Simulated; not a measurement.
# How long does r²SCAN take for C3H5F2In?

C3H5F2In has 11 atoms, and is taken here as neutral and with spin multiplicity 1. A run at the r²SCAN-D4/def2-SVP level (121 basis functions) finished in 2.3 s, on 2 threads of an Arm Neoverse V2. Every run below took under ten seconds.

Neighbour distances include: In–F 2.48 Å, In–C 2.42 Å, C–F 1.40 to 1.51 Å, C–C 1.52 to 1.53 Å. Single points, run with an electronic-structure code. Each one ran with 2 threads of an Arm Neoverse V2.
- r²SCAN-D4 (def2-SVP, 121 functions; no search from other starts; core potential): 2.3 s; energy −506.79146 hartree, HOMO–LUMO gap 3.34 eV
- HF (STO-3G, 57 functions): 0.46 s; energy −5994.01564 hartree

No cost ratio is given, since the runs differ in settings.

The r²SCAN-D4/def2-SVP run was launched with `dft run input.yaml --threads 2 --pin off --max-ram 5220MiB --events-out events.jsonl --progress --plain --runs-dir runs`.

Each time is the wall time of a single run on a host shared with other jobs, which makes it rough. The times of the program are those of a development build of December 2026. Unless noted, its times include a search for a lower state from other starts. Results belong to these settings; their convergence is not shown here.
